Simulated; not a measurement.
# AlBH6: results and run times by method

AlBH6 has 8 atoms, and is taken here with a charge of −1 and with spin multiplicity 2. A run at the CCSD(T)/def2-TZVPD level (134 basis functions) needed 4.8 s, on 4 threads of an AMD EPYC 9R45 (Zen 5), building on an earlier run. Every run below took under ten seconds.

Neighbour distances: Al–B 2.16 Å, Al–H 1.57 to 1.75 Å, B–H 1.19 to 1.28 Å. Single points, run with an electronic-structure code. Settings: unrestricted. Each one ran with 4 threads of an AMD EPYC 9R45 (Zen 5).

| Method | Basis | Energy (hartree) | Correlation energy (hartree) | Wall time | Notes |
| --- | --- | --- | --- | --- | --- |
| PBE-D4 | def2-TZVPD (134 functions) | −270.68010 | – | 0.60 s | no search from other starts; started from an earlier run |
| r²SCAN-D4 | def2-TZVPD (134 functions) | −270.82648 | – | 1.0 s | no search from other starts; started from an earlier run |
| PBE0-D4 | def2-TZVPD (134 functions) | −270.71599 | – | 1.2 s |  |
| ωB97M-V | def2-SVPD (92 functions) | −270.68504 | – | 1.2 s | no search from other starts; density fitting; also forces |
| CCSD(T) | def2-TZVPD (134 functions) | −270.33786 | −0.29362 | 4.8 s | 6 frozen orbitals; no search from other starts; started from an earlier run |

No ratio to PBE-D4/def2-TZVPD is drawn for the higher levels, because of different settings or a start from an earlier run. The highest filled level lies above zero in at least one run, where the extra charge is then held only by the finite basis.

The CCSD(T)/def2-TZVPD run was launched with `dft run in.yaml --threads 4 --pin off --events-out ev --progress --plain --max-ram 3916MiB`.

Each time is the wall time of a single run on a shared host, where other jobs can slow it. The times of the program are those of a development build of December 2026. Unless noted, its times include a search for a lower state from other starts. The results hold for the settings shown, and need not be converged.
